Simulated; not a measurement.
Timings for Pb3Se3: PBE, PBE0 and more

Pb3Se3 has 6 atoms, and is taken here with a charge of −1 and with spin multiplicity 2. A run at the PBE0-D4/def2-TZVP level (294 basis functions) took 38 s, on 4 threads of an Arm Neoverse V2. Every run below took under a minute.

Neighbour distances: Pb–Pb 3.39 Å, Pb–Se 2.70 to 2.96 Å. Single points, computed with an electronic-structure code. Settings: def2-TZVP (294 functions); unrestricted; no search from other starts; core potential. Each one ran with 4 threads of an Arm Neoverse V2.

Method     Energy (hartree)  Wall time  Notes
PBE-D4     −7782.69713       16 s       started from an earlier run
r²SCAN-D4  −7783.90419       37 s       started from an earlier run
PBE0-D4    −7782.82081       38 s

No ratio to PBE-D4 is drawn for r²SCAN-D4 or PBE0-D4, because of different settings or a start from an earlier run. The highest filled level lies above zero in at least one run, where the extra charge is then held only by the finite basis.

The PBE0-D4 run was launched with:
    dft run in.yaml --threads 4 --pin off --events-out ev --progress --plain --max-ram 6963MiB

Each time is the wall time of a single run on a shared host, where other jobs can slow it. The program was a development build of December 2026, and later builds may differ in speed. Results belong to these settings; their convergence is not shown here.
